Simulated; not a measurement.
# How long does CCSD(T) take for SiN2H6Cl?

SiN2H6Cl (SMILES N[SiH]([NH3+])Cl) has 10 atoms, and is taken here with a charge of +1 and with spin multiplicity 1. A run at the CCSD(T)/def2-SVP level (94 basis functions) finished in 5.7 s, on 1 thread of an Intel Xeon 6975P-C (Granite Rapids). Every run below took under ten seconds.

Neighbour distances: Si–Cl 2.03 Å, Si–N 1.68 to 1.94 Å, Si–H 1.47 Å, N–H 1.02 to 1.03 Å. Single points, run with an electronic-structure code. Each one ran with 1 thread of an Intel Xeon 6975P-C (Granite Rapids).
- PBE0 (def2-TZVPD, 217 functions; also forces): 9.6 s; energy −862.34822 hartree, HOMO–LUMO gap 8.14 eV
- MP2 (def2-TZVPP, 230 functions; 12 frozen orbitals): 5.4 s; energy −861.53506 hartree, correlation energy −0.73739 hartree
- CCSD(T) (def2-SVP, 94 functions; 12 frozen orbitals): 5.7 s; energy −861.02998 hartree, correlation energy −0.63468 hartree

No ratio to PBE0/def2-TZVPD is drawn for MP2/def2-TZVPP or CCSD(T)/def2-SVP, since the runs differ in settings.

Another geometry was used too. Neighbour distances: Si–Cl 1.97 Å, Si–N 1.70 to 1.98 Å, Si–H 1.45 Å, N–H 1.01 to 1.02 Å. Single point, computed with an electronic-structure code. Settings: def2-SVP (94 functions); no search from other starts. r²SCAN-D4 took 1.5 s on 1 thread of an Intel Xeon 6975P-C (Granite Rapids). Result: energy −862.22880 hartree, HOMO–LUMO gap 6.79 eV.

The CCSD(T)/def2-SVP run was launched with `dft run input.yaml --threads 1 --pin off --max-ram 2610MiB --events-out events.jsonl --progress --plain --runs-dir runs`.

Times are wall-clock times, each measured once on a shared host, where other jobs can slow it. The times of the program are those of a development build of December 2026. Unless noted, its times include a search for a lower state from other starts. Results belong to these settings; their convergence is not shown here.
